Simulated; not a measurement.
CBrF2I: results and run times by method

CBrF2I (SMILES FC(F)(Br)I) has 5 atoms, and is taken here as neutral and with spin multiplicity 1. A run at the CCSD(T)/def2-SVP level (100 basis functions) finished in 77 s, on 1 thread of an Arm Neoverse V2.

Neighbour distances: C–I 2.15 Å, C–Br 1.94 Å, C–F 1.33 Å. Single points, computed with an electronic-structure code. Settings: def2-SVP (100 functions); core potential. Each one ran with 1 thread of an Arm Neoverse V2.

Method     Energy (hartree)  Correlation energy (hartree)  HOMO–LUMO gap (eV)  Wall time  Notes
PBE        −3108.50655       –                             3.69                9.3 s
SVWN5      −3103.59098       –                             3.64                5.7 s
r²SCAN     −3109.13464       –                             4.08                19 s
HF         −3105.26496       –                             12.02               4.8 s
B3LYP      −3109.24385       –                             5.28                12 s
CAM-B3LYP  −3109.18807       –                             8.17                14 s
ωB97M-V    −3108.91011       –                             10.03               1.9 min
B2PLYP     −3108.25896       –                             –                   16 s       16 frozen orbitals
MP2        −3106.11888       −0.85392                      –                   6.3 s      16 frozen orbitals
RPA@PBE0   −3106.36981       −1.13234                      –                   22 s       16 frozen orbitals
CCSD(T)    −3106.15236       −0.88740                      –                   77 s       16 frozen orbitals

With matching settings and hardware, B2PLYP took about 1.7 times as long as PBE, MP2 about 0.68 times and RPA@PBE0 about 2.3 times. A ratio under one can come from fewer iterations or a quieter host. No ratio to PBE is drawn for CCSD(T), since the runs differ in settings. MP2 gives 96 % of the correlation energy of CCSD(T).

The CCSD(T) run was launched with:
    dft run in.yaml --threads 1 --pin off --max-ram 2610MiB --events-out events.jsonl --progress --plain --runs-dir runs

Each time is the wall time of a single run on a shared host, where other jobs can slow it. The program was a development build of December 2026, and later builds may differ in speed. Unless noted, its times include a search for a lower state from other starts. Results belong to these settings; their convergence is not shown here.
